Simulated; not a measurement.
What HF and r²SCAN cost for InSiO2Cl

InSiO2Cl has 5 atoms, and is taken here as neutral and with spin multiplicity 1. A run at the r²SCAN-D4/def2-SVP level (90 basis functions) finished in 6.0 s, on 1 thread of an AMD EPYC (Zen 3). Every run below took under ten seconds.

Neighbour distances: In–O 2.14 to 2.44 Å, O–Cl 1.64 Å, Si–O 1.52 Å. Single points, run with an electronic-structure code. Each run used 1 thread of an AMD EPYC (Zen 3).

Method     Basis                    Energy (hartree)  HOMO–LUMO gap (eV)  Wall time  Notes
r²SCAN-D4  def2-SVP (90 functions)  −1089.85924       2.87                6.0 s      no search from other starts; core potential
HF         STO-3G (55 functions)    −6570.67086       –                   2.7 s

No ratio is drawn from the two times, since the runs differ in settings.

The r²SCAN-D4/def2-SVP run was launched with:
    dft run input.yaml --threads 1 --pin off --max-ram 2610MiB --events-out events.jsonl --progress --plain --runs-dir runs

Times are wall-clock times, each measured once on a shared host, where other jobs can slow it. The times of the program are those of a development build of December 2026. Unless noted, its times include a search for a lower state from other starts. Results belong to these settings; their convergence is not shown here.
